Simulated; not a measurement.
# What PBEsol and r²SCAN cost for LuHO2

The system is a crystal of composition LuHO2. A relaxation of cell and atoms at the r²SCAN+rVV10 level (4 atoms, 8×8×8 k mesh) needed 34 s, on 2 threads of an AMD EPYC 7R43 (Zen 3). Every run below took under five minutes.

Starting cell: 4 atoms, space group R3m, edges of 3.700 Å, angles of 64.7°, 9.88 Å³ per atom. Relaxation of cell and atoms, run with an electronic-structure code. Settings: plane waves to 500 eV with PAW; an 8×8×8 k mesh; no spin polarisation. r²SCAN+rVV10 took 34 s on 2 threads of an AMD EPYC 7R43 (Zen 3). Result: relaxed volume 9.88 Å³/atom, gap 4.29 eV.

Starting cell: 4 atoms, space group R3m, edges of 5.282 Å, angles of 33.6°, 10.02 Å³ per atom. Relaxation of cell and atoms, run with an electronic-structure code. Settings: plane waves to 420 eV with PAW; an 8×8×8 k mesh; no spin polarisation. PBEsol took 80 s on 2 threads of an AMD EPYC 7R43 (Zen 3). Result: relaxed volume 9.88 Å³/atom, gap 3.60 eV.

The r²SCAN+rVV10 run was launched with `dft run input.yaml --threads 2 --pin off --max-ram 2211MiB --backend cpu --events-out ev --progress --plain --runs-dir out`.

Each time is the wall time of a single run on a shared host, where other jobs can slow it. The times of the program are those of a development build of December 2026. Gaps are read on the k mesh, which can miss the band edges. The results hold for the settings shown, and need not be converged.
